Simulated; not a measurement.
# CH4BCl3Si: results and run times by method

CH4BCl3Si (SMILES CB[Si](Cl)(Cl)Cl) has 10 atoms, and is taken here as neutral and with spin multiplicity 1. A run at the CCSD(T)/def2-TZVPP level (286 basis functions) took 3.8 min, on 4 threads of an AMD EPYC 7B13 (Zen 3). Every run below took under five minutes.

Neighbour distances include: Si–Cl 2.05 Å, B–Si 2.01 Å, B–C 1.54 Å, C–H 1.09 to 1.11 Å. Single points, computed with an electronic-structure code. Each one ran with 4 threads of an AMD EPYC 7B13 (Zen 3).

| Method | Basis | Energy (hartree) | Correlation energy (hartree) | HOMO–LUMO gap (eV) | Dipole (D) | Wall time | Notes |
| --- | --- | --- | --- | --- | --- | --- | --- |
| LDA | def2-TZVPP (286 functions) | −1729.39383 | – | 3.48 | – | 1.8 s |  |
| revPBE-D4 | def2-TZVPP (286 functions) | −1735.37109 | – | 3.73 | – | 2.5 s |  |
| B97M-V | def2-TZVPP (286 functions) | −1735.26586 | – | 4.26 | – | 9.5 s |  |
| r²SCAN-D4 | def2-TZVPP (286 functions) | −1735.52510 | – | 4.23 | 2.40 | 5.5 s | also forces |
| HF | def2-TZVPD (291 functions) | −1732.53903 | – | – | – | 3.2 s |  |
| HSE06-D4 | def2-TZVPP (286 functions) | −1734.99502 | – | 5.07 | – | 4.9 s |  |
| LC-ωPBE | def2-TZVPP (286 functions) | −1735.16225 | – | 10.82 | – | 3.4 s |  |
| PBE0-D4 | def2-TZVPP (286 functions) | −1735.02954 | – | 5.85 | – | 4.6 s |  |
| B2PLYP | def2-TZVPP (286 functions) | −1735.10343 | – | – | – | 7.0 s | 22 frozen orbitals |
| MP2 | def2-QZVPP (514 functions) | −1733.62590 | −1.03688 | – | – | 25 s | 22 frozen orbitals |
| RPA@PBE | def2-TZVPP (286 functions) | −1734.06820 | −1.59987 | – | – | 6.0 s | 22 frozen orbitals |
| CCSD(T) | def2-TZVPP (286 functions) | −1733.60739 | −1.06819 | – | – | 3.8 min | 22 frozen orbitals |

On like hardware and at like settings, B2PLYP/def2-TZVPP took about 3.9 times as long as LDA/def2-TZVPP, RPA@PBE/def2-TZVPP about 3.3 times and CCSD(T)/def2-TZVPP about 130 times. No ratio to LDA/def2-TZVPP is drawn for r²SCAN-D4/def2-TZVPP or MP2/def2-QZVPP, since the runs differ in settings.

The CCSD(T)/def2-TZVPP run was launched with `dft run in.yaml --threads 4 --pin off --events-out ev --progress --plain --max-ram 10444MiB`.

Each time is the wall time of a single run on a shared host, where other jobs can slow it. The program was a development build of December 2026, and later builds may differ in speed. Unless noted, its times include a search for a lower state from other starts. The results hold for the settings shown, and need not be converged.
